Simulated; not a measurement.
# Hf30Ti2O64 at 2 levels of theory: results, times and hardware

The system is a supercell of composition Hf30Ti2O64. A run at the HSE06 level (96 atoms, 1×1×1 shifted k mesh) needed 99 s, on one NVIDIA H100 GPU and 4 threads of an AMD EPYC 7R13 (Zen 3).

Cell: 96 atoms, edges of 10.192, 10.353 and 10.541 Å, angles of 90°, 99.6° and 90°, 11.42 Å³ per atom. Single point with forces, populations and analysis of states, computed with an electronic-structure code. Settings: plane waves to 420 eV with PAW; a 1×1×1 shifted k mesh; no spin polarisation; symmetry off. HSE06 took 99 s on one NVIDIA H100 GPU and 4 threads of an AMD EPYC 7R13 (Zen 3). Result: gap 4.67 eV, largest force 0.279 eV/Å.

Starting cell: 96 atoms, edges of 10.192, 10.353 and 10.541 Å, angles of 90°, 99.6° and 90°, 11.42 Å³ per atom. Its atoms' positions may differ from those above. Relaxation of the atoms, run with an electronic-structure code. Further output: populations and fields on a grid. Settings: plane waves to 420 eV with PAW; a 1×1×1 shifted k mesh; no spin polarisation; symmetry off. PBEsol took 15 s on one NVIDIA H100 GPU and 4 threads of an AMD EPYC 7R13 (Zen 3). Result: gap 3.01 eV.

The HSE06 run was launched with `dft run in.yaml --threads 4 --pin off --max-ram 42750MiB --runs-dir r --events-out ev --progress --plain --backend cuda --devices 0, --max-vram 37GiB`.

Each time is the wall time of a single run on a host shared with other jobs, which makes it rough. Other jobs may have used the GPU too. The times of the program are those of a development build of December 2026. Gaps lie between the cell's highest filled and lowest empty level on the k mesh. The results hold for the settings shown, and need not be converged.
